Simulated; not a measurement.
# Timings for AlH4OCl2F: PBE, CCSD(T) and more

AlH4OCl2F has 9 atoms, and is taken here as neutral and with spin multiplicity 1. A run at the CCSD(T)/def2-TZVPP level (244 basis functions) needed 43 s, on 8 threads of an Intel Xeon Platinum 8488C (Sapphire Rapids).

Neighbour distances include: Al–Cl 2.10 to 2.11 Å, Al–O 1.92 Å, Al–H 1.61 Å, F–H 0.96 Å. No bond of normal length joins AlH3OCl2 and HF, which come within 1.46 Å. The geometry need not be a minimum. Single points, run with an electronic-structure code. Each run used 8 threads of an Intel Xeon Platinum 8488C (Sapphire Rapids).

| Method | Basis | Energy (hartree) | Correlation energy (hartree) | HOMO–LUMO gap (eV) | Wall time | Notes |
| --- | --- | --- | --- | --- | --- | --- |
| LDA | def2-TZVPP (244 functions) | −1335.38514 | – | – | 0.80 s |  |
| PBE-D4 | def2-TZVPP (244 functions) | −1339.92128 | – | – | 0.80 s |  |
| B97M-V | def2-TZVPP (244 functions) | −1340.25640 | – | – | 3.3 s |  |
| r²SCAN-D4 | def2-TZVPP (244 functions) | −1340.44948 | – | – | 2.0 s |  |
| HF | STO-3G (41 functions) | −1322.55351 | – | – | 0.10 s |  |
| B3LYP-D4 | def2-TZVPP (244 functions) | −1340.67823 | – | – | 1.8 s |  |
| PBE0-D4 | def2-TZVPP (244 functions) | −1340.02176 | – | 8.51 | 1.4 s |  |
| ωB97M-V | def2-TZVPP (244 functions) | −1340.49498 | – | – | 3.1 s |  |
| PBE-QIDH | def2-TZVPP (244 functions) | −1339.74795 | – | – | 2.1 s | 17 frozen orbitals |
| MP2 | def2-QZVPP (444 functions) | −1338.98118 | −1.08888 | – | 7.0 s | 17 frozen orbitals |
| RPA@PBE | def2-TZVPP (244 functions) | −1339.37084 | −1.58032 | – | 1.9 s | 17 frozen orbitals |
| CCSD(T) | def2-TZVPP (244 functions) | −1338.92695 | −1.07566 | – | 43 s | 17 frozen orbitals |

At the same numerical settings on the same kind of machine, PBE-QIDH/def2-TZVPP took about 0.64 times as long as B97M-V/def2-TZVPP, RPA@PBE/def2-TZVPP about 0.58 times and CCSD(T)/def2-TZVPP about 13 times. A ratio under one can come from fewer iterations or a quieter host. No ratio to B97M-V/def2-TZVPP is drawn for MP2/def2-QZVPP, since the runs differ in settings.

The CCSD(T)/def2-TZVPP run was launched with `dft run in.yaml --threads 8 --pin off --events-out ev --progress --plain --max-ram 19148MiB`.

Each time is the wall time of a single run on a shared host, where other jobs can slow it. The program was a development build of December 2026, and later builds may differ in speed. Unless noted, its times include a search for a lower state from other starts. The results hold for the settings shown, and need not be converged.
